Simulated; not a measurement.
# Timings for C2H4Ge: PBE, PBE0 and more

C2H4Ge has 7 atoms, and is taken here as neutral and with spin multiplicity 3, which need not be its ground state. A run at the PBE0-D4/def2-TZVP level (134 basis functions) finished in 9.0 s, on 4 threads of an Arm Neoverse V1.

Neighbour distances: Ge–C 1.90 Å, C–C 1.21 Å, Ge–H 1.53 Å, C–H 1.06 Å. Single points, run with an electronic-structure code. Settings: def2-TZVP (134 functions); unrestricted; no search from other starts. Each one ran with 4 threads of an Arm Neoverse V1.

| Method | Energy (hartree) | Wall time | Notes |
| --- | --- | --- | --- |
| PBE-D4 | −2154.94883 | 10 s | started from an earlier run |
| r²SCAN-D4 | −2155.32076 | 10 s | started from an earlier run |
| PBE0-D4 | −2155.01466 | 9.0 s |  |

No ratio to PBE-D4 is drawn for r²SCAN-D4 or PBE0-D4, because of different settings or a start from an earlier run.

The PBE0-D4 run was launched with `dft run in.yaml --threads 4 --pin off --events-out ev --progress --plain --max-ram 3916MiB`.

Times are wall-clock times, each measured once on a host shared with other jobs, which makes it rough. The times of the program are those of a development build of December 2026. Results belong to these settings; their convergence is not shown here.
